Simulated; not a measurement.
# What HF and r²SCAN cost for ZnSiNH4O

ZnSiNH4O has 8 atoms, and is taken here with a charge of +1 and with spin multiplicity 1. A run at the r²SCAN-D4/def2-SVP level (97 basis functions) finished in 0.94 s, on 2 threads of an Intel Xeon 6975P-C (Granite Rapids). Every run below took under ten seconds.

Neighbour distances include: Si–O 1.61 Å, Si–N 1.68 Å, Si–H 1.44 Å, O–H 0.96 Å. No bond of normal length joins SiNH4O and Zn, which come within 2.49 Å. Single points, run with an electronic-structure code. Each one ran with 2 threads of an Intel Xeon 6975P-C (Granite Rapids).
- r²SCAN-D4 (def2-SVP, 97 functions; no search from other starts): 0.94 s; energy −2200.47024 hartree
- HF (STO-3G, 41 functions): 0.56 s; energy −2172.52949 hartree

No ratio is drawn from the two times, since the runs differ in settings.

The r²SCAN-D4/def2-SVP run was launched with `dft run input.yaml --threads 2 --pin off --max-ram 4350MiB --events-out events.jsonl --progress --plain --runs-dir runs`.

Each time is the wall time of a single run on a host shared with other jobs, which makes it rough. The times of the program are those of a development build of December 2026. Unless noted, its times include a search for a lower state from other starts. Results belong to these settings; their convergence is not shown here.
